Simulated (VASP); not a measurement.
What PBE and r²SCAN cost for Li4ZrO3

The system is a crystal of composition Li4ZrO3. A run at the r²SCAN level (16 atoms, 10×10×2 k mesh) needed 4.3 min in VASP, with 4 MPI ranks on an Intel Xeon 6975P-C (Granite Rapids).

Cell: 16 atoms, space group P6_3/mmc, edges of 3.173, 3.173 and 16.815 Å, angles of 90°, 90° and 120°, 9.16 Å³ per atom. Single points with forces and stress, computed with VASP 6.6.1. Settings: plane waves to 520 eV with PAW (Li_sv, O, Zr_sv); a 10×10×2 k mesh; no spin polarisation.

Method  Gap (eV)  Largest force (eV/Å)  Wall time  Hardware                                               Notes
PBE     1.25      0.002                 10 min     1 MPI rank, Intel Xeon Platinum 8259CL (Cascade Lake)  also bands on a path
r²SCAN  1.71      0.032                 4.3 min    4 MPI ranks, Intel Xeon 6975P-C (Granite Rapids)

No ratio is drawn from the two times, since the runs differ in hardware and settings. From PBE to r²SCAN the gap goes from 1.25 to 1.71 eV.

The r²SCAN run was launched with:
    mpirun -np 4 vasp_std > vasp.out

Each time is the wall time of a single run on a shared host, where other jobs can slow it. Gaps are read on the k mesh, which can miss the band edges. The results hold for the settings shown, and need not be converged.
